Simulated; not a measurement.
# C5H9ClOSi: results and run times by method

C5H9ClOSi (SMILES [SiH3]OC1=CCC1CCl) has 17 atoms, and is taken here as neutral and with spin multiplicity 1. A run at the r²SCAN-D4/def2-SVP level (165 basis functions) needed 3.6 s, on 4 threads of an Arm Neoverse V1. Every run below took under ten seconds.

Neighbour distances include: C–Cl 1.79 Å, Si–O 1.63 Å, C–O 1.33 Å, C–C 1.33 to 1.56 Å. Single points, computed with an electronic-structure code. Each one ran with 4 threads of an Arm Neoverse V1.
- r²SCAN-D4 (def2-SVP, 165 functions; no search from other starts): 3.6 s; energy −1020.18790 hartree
- HF (STO-3G, 57 functions): 0.30 s; energy −1006.26781 hartree

No cost ratio is given, since the runs differ in settings.

The r²SCAN-D4/def2-SVP run was launched with `dft run input.yaml --threads 4 --pin off --max-ram 7830MiB --events-out events.jsonl --progress --plain --runs-dir runs`.

Each time is the wall time of a single run on a shared host, where other jobs can slow it. The times of the program are those of a development build of December 2026. Unless noted, its times include a search for a lower state from other starts. The results hold for the settings shown, and need not be converged.
